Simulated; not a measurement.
# W3O9: results and run times by method

W3O9 has 12 atoms, and is taken here with a charge of −1 and with spin multiplicity 4, which need not be its ground state. A run at the MP2/def2-SVPD level (312 basis functions) took 3.1 min, on 4 threads of an Arm Neoverse N1, building on an earlier run.

Neighbour distances: W–W 3.01 to 3.09 Å, W–O 1.72 to 2.03 Å, O–O 1.49 Å. Single points, computed with an electronic-structure code. Settings: unrestricted; no search from other starts; core potential; started from an earlier run. Hardware for each run: 4 threads of an Arm Neoverse N1.

| Method | Basis | Energy (hartree) | Correlation energy (hartree) | Wall time | Notes |
| --- | --- | --- | --- | --- | --- |
| PBE-D4 | def2-SVP (222 functions) | −877.62149 | – | 18 s |  |
| B97M-V | def2-SVP (222 functions) | −877.84388 | – | 77 s |  |
| r²SCAN-D4 | def2-SVP (222 functions) | −877.90904 | – | 45 s |  |
| B3LYP-D4 | def2-SVP (222 functions) | −878.15439 | – | 27 s |  |
| PBE0-D4 | def2-SVP (222 functions) | −877.33381 | – | 20 s |  |
| MP2 | def2-SVPD (312 functions) | −875.48098 | −2.94343 | 3.1 min | 9 frozen orbitals |

No ratio to PBE-D4/def2-SVP is drawn for the higher levels, because of different settings or a start from an earlier run.

The MP2/def2-SVPD run was launched with `dft run in.yaml --threads 4 --pin off --events-out ev --progress --plain --max-ram 6963MiB`.

Each time is the wall time of a single run on a shared host, where other jobs can slow it. The times of the program are those of a development build of December 2026. Results belong to these settings; their convergence is not shown here.
